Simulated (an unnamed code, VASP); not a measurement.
# Li2ZrAuO6: results and run times by method

The system is a crystal of composition Li2ZrAuO6. A run at the r²SCAN level (10 atoms, 6×6×6 k mesh) needed 15 min in VASP, with 1 MPI rank on an Intel Xeon (Emerald Rapids).

Starting cell: 10 atoms, space group R3, edges of 4.896, 4.896 and 5.204 Å, angles of 61.9°, 118.1° and 120°, 9.07 Å³ per atom. Relaxation of the atoms, computed with the unnamed code. Further output: DOS, populations and fields on a grid. Settings: plane waves to 420 eV with PAW; a 5×5×5 k mesh; no spin polarisation; started from an earlier run; PBE. Result: no gap.

Another cell: 10 atoms, space group R3, edges of 4.961, 4.961 and 5.273 Å, angles of 61.9°, 90° and 60°, 9.43 Å³ per atom. Single point with forces, stress and fields on a grid, computed with VASP 6.6.1. Settings: plane waves to 830 eV with PAW (Au, Li_sv, O, Zr_sv); a 6×6×6 k mesh; no spin polarisation. r²SCAN took 15 min with 1 MPI rank on an Intel Xeon (Emerald Rapids). Result: no gap, pressure 40.1 GPa, largest force 4.625 eV/Å.

The forces show that the atoms are well away from equilibrium. The time of r²SCAN includes a first step with PBE, which took 4.0 min.

Each step of the r²SCAN run was launched with `mpirun -np 1 vasp_std > vasp.out`.

Each time is the wall time of a single run on a host shared with other jobs, which makes it rough. The results hold for the settings shown, and need not be converged.
